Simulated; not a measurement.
# C3H5BClF: results and run times by method

C3H5BClF (SMILES FC1(Cl)CBC1) has 11 atoms, and is taken here as neutral and with spin multiplicity 1. A run at the CCSD(T)/def2-TZVPP level (267 basis functions) needed 2.1 min, on 4 threads of an Intel Xeon Platinum 8488C (Sapphire Rapids). Every run below took under five minutes.

Neighbour distances include: C–Cl 1.79 Å, C–F 1.36 Å, C–C 1.53 Å, B–C 1.58 Å. Single points, computed with an electronic-structure code. Each run used 4 threads of an Intel Xeon Platinum 8488C (Sapphire Rapids).

| Method | Basis | Energy (hartree) | Correlation energy (hartree) | HOMO–LUMO gap (eV) | Dipole (D) | Wall time | Notes |
| --- | --- | --- | --- | --- | --- | --- | --- |
| PBE-D4 | def2-TZVPP (267 functions) | −701.81978 | – | 4.47 | 2.06 | 2.3 s | also forces |
| r²SCAN-D4 | def2-TZVPP (267 functions) | −702.13596 | – | 5.15 | 2.22 | 3.6 s | also forces |
| PBE0-D4 | def2-TZVPP (267 functions) | −701.87831 | – | 6.90 | – | 2.6 s |  |
| ωB97M-V | def2-TZVPP (267 functions) | −702.18207 | – | 11.19 | 2.23 | 8.5 s | also forces |
| ωB97X-V | def2-TZVPP (267 functions) | −702.15835 | – | 11.58 | – | 6.0 s |  |
| B2PLYP | def2-TZVPP (267 functions) | −701.97279 | – | – | – | 4.8 s | 10 frozen orbitals |
| MP2 | def2-QZVPP (505 functions) | −701.34031 | −1.11237 | – | – | 21 s | 10 frozen orbitals |
| CCSD(T) | def2-TZVPP (267 functions) | −701.32501 | −1.12019 | – | – | 2.1 min | 10 frozen orbitals |

With matching settings and hardware, r²SCAN-D4/def2-TZVPP took about 1.6 times as long as PBE-D4/def2-TZVPP, and ωB97M-V/def2-TZVPP about 3.8 times. No ratio to PBE-D4/def2-TZVPP is drawn for the other higher levels, since the runs differ in settings.

The CCSD(T)/def2-TZVPP run was launched with `dft run in.yaml --threads 4 --pin off --events-out ev --progress --plain --max-ram 10444MiB`.

Each time is the wall time of a single run on a shared host, where other jobs can slow it. The times of the program are those of a development build of December 2026. Unless noted, its times include a search for a lower state from other starts. Results belong to these settings; their convergence is not shown here.
